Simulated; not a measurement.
# Timings for C8H2: PBE, PBE0 and more

C8H2 (SMILES C#CC#CC#CC#C) has 10 atoms, and is taken here as neutral and with spin multiplicity 1. A run at the PBE0-D4/def2-SVP level (122 basis functions) finished in 3.4 s, on 4 threads of an AMD EPYC (Zen 3). Every run below took under a minute.

Neighbour distances: C–C 1.21 to 1.35 Å, C–H 1.06 Å. Single points, computed with an electronic-structure code. Hardware for each run: 4 threads of an AMD EPYC (Zen 3).

| Method | Basis | Energy (hartree) | Wall time | Notes |
| --- | --- | --- | --- | --- |
| LDA | def2-TZVPP | −303.10422 | 6.0 s |  |
| PBE-D4 | def2-TZVPP | −305.53976 | 7.6 s |  |
| r²SCAN-D4 | def2-TZVPP | −305.73587 | 11 s |  |
| B3LYP-D4 | def2-TZVPP | −305.93711 | 10 s |  |
| PBE0-D4 | def2-SVP (122 functions) | −305.20280 | 3.4 s |  |
| ωB97M-V | def2-TZVPP | −305.79785 | 25 s |  |
| B2PLYP | def2-TZVPP | −305.66087 | 31 s | 8 frozen orbitals |

At the same numerical settings on the same kind of machine, r²SCAN-D4/def2-TZVPP took about 1.5 times as long as PBE-D4/def2-TZVPP, ωB97M-V/def2-TZVPP about 3.3 times and B2PLYP/def2-TZVPP about 4.1 times. No ratio to PBE-D4/def2-TZVPP is drawn for PBE0-D4/def2-SVP, since the runs differ in settings.

The PBE0-D4/def2-SVP run was launched with `dft run input.yaml --threads 4 --pin off --max-ram 10240MiB --backend cpu --events-out ev --progress --plain --runs-dir out`.

Times are wall-clock times, each measured once on a host shared with other jobs, which makes it rough. The program was a development build of December 2026, and later builds may differ in speed. Unless noted, its times include a search for a lower state from other starts. Results belong to these settings; their convergence is not shown here.
